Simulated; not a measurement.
SiPNH5F: results and run times by method

SiPNH5F (SMILES N[SiH](F)P) has 9 atoms, and is taken here as neutral and with spin multiplicity 1. A run at the CCSD(T)/def2-TZVPP level (216 basis functions) finished in 2.8 min, on 2 threads of an Arm Neoverse N1. Every run below took under five minutes.

Neighbour distances include: Si–P 2.24 Å, Si–F 1.61 Å, Si–N 1.70 Å, P–H 1.42 Å. Single points, run with an electronic-structure code. Each run used 2 threads of an Arm Neoverse N1.

Method        Basis                       Energy (hartree)  Correlation energy (hartree)  HOMO–LUMO gap (eV)  Dipole (D)  Wall time  Notes
LDA           def2-TZVPP (216 functions)  −785.11139        –                             5.83                –           2.9 s
BLYP-D4       def2-TZVPP (216 functions)  −788.62320        –                             5.80                –           4.9 s
B97M-V        def2-TZVPP (216 functions)  −788.44062        –                             6.38                –           20 s
r²SCAN-D4     def2-TZVPP (216 functions)  −788.52377        –                             6.54                1.88        11 s       also forces
CAM-B3LYP-D4  def2-TZVPP (216 functions)  −788.62078        –                             10.07               –           14 s
HSE06-D4      def2-TZVPP (216 functions)  −788.21795        –                             7.11                –           8.5 s
PBE0-D4       def2-TZVPP (216 functions)  −788.23907        –                             7.88                –           7.0 s
PBE-QIDH      def2-TZVPP (216 functions)  −788.04598        –                             –                   –           11 s       12 frozen orbitals
MP2           def2-QZVPP (404 functions)  −787.50733        −0.80549                      –                   –           36 s       12 frozen orbitals
RPA@PBE       def2-TZVPP (216 functions)  −787.84471        −1.22472                      –                   –           10 s       12 frozen orbitals
CCSD(T)       def2-TZVPP (216 functions)  −787.48548        −0.81066                      –                   –           2.8 min    12 frozen orbitals

On like hardware and at like settings, PBE-QIDH/def2-TZVPP took about 3.8 times as long as LDA/def2-TZVPP, RPA@PBE/def2-TZVPP about 3.4 times and CCSD(T)/def2-TZVPP about 58 times. No ratio to LDA/def2-TZVPP is drawn for r²SCAN-D4/def2-TZVPP or MP2/def2-QZVPP, since the runs differ in settings.

Neighbour distances at the start include: Si–P 2.13 Å, Si–F 1.59 Å, Si–N 1.63 Å, P–H 1.39 to 1.46 Å. Geometry optimisations, run with an electronic-structure code.

Method  Basis                      Energy (hartree)  Dipole (D)  Wall time  Hardware
PBE-D4  def2-SVP (89 functions)    −787.74734        1.85        47 s       2 threads, Arm Neoverse N1
r²SCAN  def2-mTZVP (97 functions)  −788.48268        1.97        27 s       2 threads, AMD EPYC 9R45 (Zen 5)
B3LYP   def2-SVP (89 functions)    −788.25756        1.94        3.9 min    1 thread, Intel Xeon at 2.5 GHz (Skylake/Cascade Lake)

No ratio to PBE-D4/def2-SVP is drawn for r²SCAN/def2-mTZVP or B3LYP/def2-SVP, since the runs differ in hardware and settings.

The CCSD(T)/def2-TZVPP run was launched with:
    dft run in.yaml --threads 2 --pin off --events-out ev --progress --plain --max-ram 4352MiB

Each time is the wall time of a single run on a host shared with other jobs, which makes it rough. The program was a development build of December 2026, and later builds may differ in speed. Unless noted, its times include a search for a lower state from other starts. The results hold for the settings shown, and need not be converged.
